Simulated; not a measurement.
# NiSi47C48 at 2 levels of theory: results, times and hardware

The system is a supercell of composition NiSi47C48 with a charge of −1 per cell. A run at the HSE06 level (96 atoms, 1×1×1 shifted k mesh) needed 2.2 min, on one NVIDIA H100 GPU and 2 threads of an AMD EPYC 7R13 (Zen 3). Every run below took under five minutes.

Cell: 96 atoms, edges of 9.234, 10.663 and 10.076 Å, angles of 90°, 10.33 Å³ per atom. Single point with forces, populations and analysis of states, computed with an electronic-structure code. Settings: plane waves to 420 eV with PAW; a 1×1×1 shifted k mesh; spin-polarised; symmetry off. HSE06 took 2.2 min on one NVIDIA H100 GPU and 2 threads of an AMD EPYC 7R13 (Zen 3). Result: largest force 0.221 eV/Å.

At one k point in this cell, the results of HSE06 may be off.

Starting cell: 96 atoms, edges of 9.234, 10.663 and 10.076 Å, angles of 90°, 10.33 Å³ per atom. Its atoms' positions may differ from those above. Relaxation of the atoms, run with an electronic-structure code. Further output: populations. Settings: plane waves to 420 eV with PAW; a 1×1×1 shifted k mesh; spin-polarised; symmetry off. PBEsol took 22 s on one NVIDIA H100 GPU and 2 threads of an AMD EPYC 7R13 (Zen 3). Result: gap 0.66 eV, net moment 3.00 μB.

The HSE06 run was launched with `dft run in.yaml --threads 2 --pin off --max-ram 30400MiB --runs-dir r --events-out ev --progress --plain --backend cuda --devices 0, --max-vram 18GiB`.

Each time is the wall time of a single run on a shared host, where other jobs can slow it. Other jobs may have used the GPU too. The times of the program are those of a development build of December 2026. With spin, its times can include a search for a lower state. Gaps lie between the cell's highest filled and lowest empty level on the k mesh. The results hold for the settings shown, and need not be converged.
